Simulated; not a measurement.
C2H5BrZn: results and run times by method

C2H5BrZn (SMILES C[CH2][Zn][Br]) has 9 atoms, and is taken here as neutral and with spin multiplicity 1. A run at the CCSD(T)/def2-SVP level (116 basis functions) needed 27 s, on 2 threads of an Intel Xeon at 2.7 GHz. Every run below took under a minute.

Neighbour distances: Zn–Br 2.25 Å, Zn–C 1.95 Å, C–C 1.53 Å, C–H 1.10 Å. Single points, run with an electronic-structure code. Each one ran with 2 threads of an Intel Xeon at 2.7 GHz.

Method   Basis                       Energy (hartree)  Correlation energy (hartree)  HOMO–LUMO gap (eV)  Dipole (D)  Wall time  Notes
PBE0     def2-TZVPD (227 functions)  −4432.21458       –                             7.14                2.64        12 s       also forces
MP2      def2-TZVPP (244 functions)  −4430.41859       −1.46520                      –                   –           13 s       16 frozen orbitals
CCSD(T)  def2-SVP (116 functions)    −4429.23019       −0.92186                      –                   –           27 s       16 frozen orbitals

No ratio to PBE0/def2-TZVPD is drawn for MP2/def2-TZVPP or CCSD(T)/def2-SVP, since the runs differ in settings.

Another geometry was used too. Neighbour distances: Zn–Br 2.33 Å, Zn–C 2.04 Å, C–C 1.53 Å, C–H 1.09 Å. Single point, run with an electronic-structure code. Settings: def2-SVP (116 functions); no search from other starts. r²SCAN-D4 took 2.4 s on 2 threads of an Intel Xeon at 2.7 GHz. Result: energy −4432.12458 hartree.

The CCSD(T)/def2-SVP run was launched with:
    dft run input.yaml --threads 2 --pin off --max-ram 4350MiB --events-out events.jsonl --progress --plain --runs-dir runs

Times are wall-clock times, each measured once on a host shared with other jobs, which makes it rough. The times of the program are those of a development build of December 2026. Unless noted, its times include a search for a lower state from other starts. The results hold for the settings shown, and need not be converged.
